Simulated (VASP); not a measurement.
# NaCl: results and run times by method

The system is a periodic cell of composition NaCl. A run at the r²SCAN level (2 atoms, 3×3×3 k mesh) finished in 25 s in VASP, with 1 MPI rank on an AMD EPYC (Zen 3).

Cell: 2 atoms, edges of 3.988 Å, angles of 60°, 22.43 Å³ per atom. Single points with forces, stress and fields on a grid, computed with VASP 6.6.1. Settings: a 3×3×3 k mesh; no spin polarisation.

| Method | Basis | Gap (eV) | Pressure (GPa) | Largest force (eV/Å) | Wall time | Hardware |
| --- | --- | --- | --- | --- | --- | --- |
| PBE | PAW (Cl, Na_pv), 500 eV | 5.10 | 0.9 | 0.027 | 4.1 s | 1 MPI rank, AMD EPYC (Zen 5) |
| r²SCAN | PAW (Cl, Na_pv), 550 eV | 5.91 | −0.5 | 0.029 | 25 s | 1 MPI rank, AMD EPYC (Zen 3) |

No cost ratio is given, since the runs differ in hardware and settings. The time of r²SCAN includes a first step with PBE, which took 5.7 s.

Each step of the r²SCAN run was launched with `mpirun -np 1 vasp_std > vasp.out`.

Each time is the wall time of a single run on a host shared with other jobs, which makes it rough. Gaps are read on the k mesh, which can miss the band edges. Results belong to these settings; their convergence is not shown here.
